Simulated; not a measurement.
# C4H4ClF3O at 3 levels of theory: results, times and hardware

C4H4ClF3O (SMILES O=C(Cl)CCC(F)(F)F) has 13 atoms, and is taken here as neutral and with spin multiplicity 1. A run at the CCSD(T)/def2-SVP level (150 basis functions) took 56 s, on 4 threads of an Arm Neoverse V1. Every run below took under a minute.

Neighbour distances include: C–Cl 1.80 Å, C–F 1.34 to 1.35 Å, C–O 1.19 Å, C–C 1.51 to 1.52 Å. Single points, computed with an electronic-structure code. Hardware for each run: 4 threads of an Arm Neoverse V1.
- MP2 (def2-TZVPP, 346 functions; 13 frozen orbitals): 11 s; energy −988.55273 hartree, correlation energy −1.80962 hartree
- CCSD(T) (def2-SVP, 150 functions; 13 frozen orbitals): 56 s; energy −987.43253 hartree, correlation energy −1.48622 hartree

No cost ratio is given, since the runs differ in settings.

Another geometry was used too. Neighbour distances include: C–Cl 1.76 Å, C–F 1.34 Å, C–O 1.18 Å, C–C 1.50 to 1.53 Å. Single point, run with an electronic-structure code. Settings: def2-SVP (150 functions); no search from other starts. r²SCAN-D4 took 2.1 s on 4 threads of an Arm Neoverse V1. Result: energy −988.99457 hartree.

The CCSD(T)/def2-SVP run was launched with `dft run input.yaml --threads 4 --pin off --max-ram 7830MiB --events-out events.jsonl --progress --plain --runs-dir runs`.

Each time is the wall time of a single run on a host shared with other jobs, which makes it rough. The times of the program are those of a development build of December 2026. Unless noted, its times include a search for a lower state from other starts. The results hold for the settings shown, and need not be converged.
